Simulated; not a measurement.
# Li2LuIn at 2 levels of theory: results, times and hardware

The system is a crystal of composition Li2LuIn. A relaxation of cell and atoms at the r²SCAN level (4 atoms, 12×12×12 k mesh) finished in 76 s, on 1 thread of an Arm Neoverse V2. Every run below took under five minutes.

Starting cell: 4 atoms, space group Fm-3m, edges of 4.746 Å, angles of 60°, 18.90 Å³ per atom. Relaxations of cell and atoms, computed with an electronic-structure code. Settings: a 12×12×12 k mesh; no spin polarisation.
- PBE (plane waves to 420 eV with PAW): 54 s on 1 thread of an Arm Neoverse V1; relaxed volume 19.46 Å³/atom, no gap
- r²SCAN (plane waves to 500 eV with PAW): 76 s on 1 thread of an Arm Neoverse V2; relaxed volume 19.06 Å³/atom, no gap

No ratio is drawn from the two times, since the runs differ in hardware and settings.

The r²SCAN run was launched with `dft run input.yaml --threads 1 --pin off --max-ram 2560MiB --backend cpu --events-out ev --progress --plain --runs-dir out`.

Times are wall-clock times, each measured once on a shared host, where other jobs can slow it. The times of the program are those of a development build of December 2026. Results belong to these settings; their convergence is not shown here.
